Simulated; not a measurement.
How long does CCSD(T) take for B2H4O2F2?

B2H4O2F2 (SMILES F[BH-]1[OH+][BH-](F)[OH+]1) has 10 atoms, and is taken here as neutral and with spin multiplicity 1. A run at the CCSD(T)/def2-TZVPP level (242 basis functions) took 61 s, on 4 threads of an Arm Neoverse V2. Every run below took under five minutes.

Neighbour distances: B–F 1.34 Å, B–O 1.55 Å, O–H 0.96 Å, B–H 1.20 Å. Single points, computed with an electronic-structure code. Hardware for each run: 4 threads of an Arm Neoverse V2.

Method     Basis                       Energy (hartree)  Correlation energy (hartree)  HOMO–LUMO gap (eV)  Dipole (D)  Wall time  Notes
BLYP-D4    def2-TZVPP (242 functions)  −402.57497        –                             7.04                –           1.8 s
revPBE-D4  def2-TZVPP (242 functions)  −402.50798        –                             7.13                –           1.6 s
B97M-V     def2-TZVPP (242 functions)  −402.53757        –                             7.94                –           8.0 s
r²SCAN-D4  def2-TZVPP (242 functions)  −402.44949        –                             8.30                3.32        3.7 s      also forces
HSE06-D4   def2-TZVPP (242 functions)  −402.19921        –                             8.91                –           2.5 s
PBE0-D4    def2-TZVPP (242 functions)  −402.21770        –                             9.68                –           2.3 s
ωB97X-V    def2-TZVPP (242 functions)  −402.50548        –                             14.09               –           6.0 s
PBE-QIDH   def2-TZVPP (242 functions)  −402.17041        –                             –                   –           4.7 s      6 frozen orbitals
MP2        def2-QZVPP (462 functions)  −402.01645        −1.30000                      –                   –           22 s       6 frozen orbitals
RPA@PBE    def2-TZVPP (242 functions)  −402.47050        −1.84122                      –                   –           4.1 s      6 frozen orbitals
CCSD(T)    def2-TZVPP (242 functions)  −401.95506        −1.25656                      –                   –           61 s       6 frozen orbitals

On like hardware and at like settings, PBE-QIDH/def2-TZVPP took about 2.6 times as long as BLYP-D4/def2-TZVPP, RPA@PBE/def2-TZVPP about 2.2 times and CCSD(T)/def2-TZVPP about 33 times. No ratio to BLYP-D4/def2-TZVPP is drawn for r²SCAN-D4/def2-TZVPP or MP2/def2-QZVPP, since the runs differ in settings.

The CCSD(T)/def2-TZVPP run was launched with:
    dft run in.yaml --threads 4 --pin off --events-out ev --progress --plain --max-ram 10444MiB

Each time is the wall time of a single run on a shared host, where other jobs can slow it. The program was a development build of December 2026, and later builds may differ in speed. Unless noted, its times include a search for a lower state from other starts. Results belong to these settings; their convergence is not shown here.
